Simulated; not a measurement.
# Timings for Si2H3O: PBE, CCSD(T) and more

Si2H3O has 6 atoms, and is taken here as neutral and with spin multiplicity 2. A run at the CCSD(T)/def2-TZVPP level (157 basis functions) took 60 s, on 2 threads of an Arm Neoverse V2. Every run below took under five minutes.

Neighbour distances: Si–Si 2.27 Å, Si–O 1.52 Å, Si–H 1.48 to 1.49 Å. Single points, computed with an electronic-structure code. Settings: def2-TZVPP (157 functions); unrestricted. Each run used 2 threads of an Arm Neoverse V2.
- PBE-D4: 2.7 s; energy −655.64375 hartree
- r²SCAN-D4: 6.5 s; energy −655.92796 hartree
- B3LYP-D4: 3.2 s; energy −656.06605 hartree
- PBE0-D4: 3.2 s; energy −655.69017 hartree
- ωB97M-V: 12 s; energy −655.94073 hartree
- CCSD(T) (11 frozen orbitals): 60 s; energy −654.98708 hartree, correlation energy −0.50680 hartree

No ratio to PBE-D4 is drawn for the higher levels, because of different settings or searches for a lower state.

The CCSD(T) run was launched with `dft run in.yaml --threads 2 --pin off --events-out ev --progress --plain --max-ram 4352MiB`.

Times are wall-clock times, each measured once on a host shared with other jobs, which makes it rough. The program was a development build of December 2026, and later builds may differ in speed. Unless noted, its times include a search for a lower state from other starts. Results belong to these settings; their convergence is not shown here.
